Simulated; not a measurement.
# The cost of calculations on RbTlO2

The system is a crystal of composition RbTlO2. A relaxation of cell and atoms at the r²SCAN level (4 atoms, 9×9×9 k mesh) finished in 90 s, on 1 thread of an Arm Neoverse V1.

Starting cell: 4 atoms, space group R-3m, edges of 6.775 Å, angles of 30.3°, 17.54 Å³ per atom. Relaxation of cell and atoms, computed with an electronic-structure code. Settings: plane waves to 500 eV with PAW; a 9×9×9 k mesh; no spin polarisation. r²SCAN took 90 s on 1 thread of an Arm Neoverse V1. Result: relaxed volume 16.82 Å³/atom, gap 1.30 eV.

Starting cell: 4 atoms, space group R-3m, edges of 6.711 Å, angles of 30.1°, 16.86 Å³ per atom. Relaxation of cell and atoms, run with an electronic-structure code. Settings: plane waves to 420 eV with PAW; a 6×6×6 k mesh; no spin polarisation. PBE took 12 s on 1 thread of an Arm Neoverse V1. Result: relaxed volume 17.54 Å³/atom, gap 0.85 eV.

The r²SCAN run was launched with `dft run input.yaml --threads 1 --pin off --max-ram 2560MiB --backend cpu --events-out ev --progress --plain --runs-dir out`.

Times are wall-clock times, each measured once on a shared host, where other jobs can slow it. The program was a development build of December 2026, and later builds may differ in speed. Gaps are read on the k mesh, which can miss the band edges. Results belong to these settings; their convergence is not shown here.
